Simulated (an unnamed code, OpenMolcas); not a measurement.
# How long does r²SCAN take for C3H12BP?

C3H12BP has 17 atoms, and is taken here with a charge of −1 and with spin multiplicity 2. A run at the r²SCAN/aug-cc-pVDZ level (227 basis functions) took 57 s in the unnamed code, on 2 threads of an AMD EPYC 7R13 (Zen 3).

Neighbour distances: C–P 1.81 Å, B–P 1.89 Å, C–H 1.09 Å, B–H 1.21 Å. Single point, computed with the unnamed code. Settings: aug-cc-pVDZ (227 functions); unrestricted. r²SCAN took 57 s on 2 threads of an AMD EPYC 7R13 (Zen 3). Result: energy −487.63105 hartree.

Another geometry was used too. Neighbour distances: C–P 1.84 Å, B–P 1.92 Å, C–H 1.09 Å, B–H 1.19 Å. Single point, run with OpenMolcas 26.06. Settings: aug-pcseg-1 (227 functions); unrestricted; RICD fitting. HF result: energy −485.93839 hartree.

The highest filled level lies above zero in at least one run, where the extra charge is then held only by the finite basis.

The r²SCAN/aug-cc-pVDZ run was launched with `dft run in.yaml --threads 2 --pin off --events-out ev --progress --plain --max-ram 32768MiB --backend cpu`.

Times are wall-clock times, each measured once on a host shared with other jobs, which makes it rough. The unnamed code was a development build of December 2026, and later builds may differ in speed. Unless noted, its times include a search for a lower state from other starts. The results hold for the settings shown, and need not be converged.
